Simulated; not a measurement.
# What r²SCAN and CCSD(T) cost for C5H6SSe

C5H6SSe (SMILES SCc1cc[se]c1) has 13 atoms, and is taken here as neutral and with spin multiplicity 1. A run at the CCSD(T)/def2-SVP level (150 basis functions) needed 11 s, on 4 threads of an AMD EPYC 9R45 (Zen 5). Every run below took under a minute.

Neighbour distances include: C–Se 1.85 Å, C–S 1.83 Å, C–C 1.36 to 1.50 Å, S–H 1.35 Å. Single points, computed with an electronic-structure code. Each one ran with 4 threads of an AMD EPYC 9R45 (Zen 5).

| Method | Basis | Energy (hartree) | Correlation energy (hartree) | Wall time | Notes |
| --- | --- | --- | --- | --- | --- |
| MP2 | def2-TZVPP (329 functions) | −2991.51852 | −1.26136 | 4.2 s | 19 frozen orbitals |
| CCSD(T) | def2-SVP (150 functions) | −2990.73121 | −1.12420 | 11 s | 19 frozen orbitals |

No ratio is drawn from the two times, since the runs differ in settings.

Another geometry was used too. Neighbour distances include: C–Se 1.85 Å, C–S 1.84 Å, C–C 1.36 to 1.49 Å, S–H 1.33 Å. Single point, computed with an electronic-structure code. Settings: def2-SVP (150 functions); no search from other starts. r²SCAN-D4 took 0.80 s on 4 threads of an AMD EPYC 9R45 (Zen 5). Result: energy −2993.16157 hartree.

The CCSD(T)/def2-SVP run was launched with `dft run input.yaml --threads 4 --pin off --max-ram 7830MiB --events-out events.jsonl --progress --plain --runs-dir runs`.

Times are wall-clock times, each measured once on a host shared with other jobs, which makes it rough. The times of the program are those of a development build of December 2026. Unless noted, its times include a search for a lower state from other starts. The results hold for the settings shown, and need not be converged.
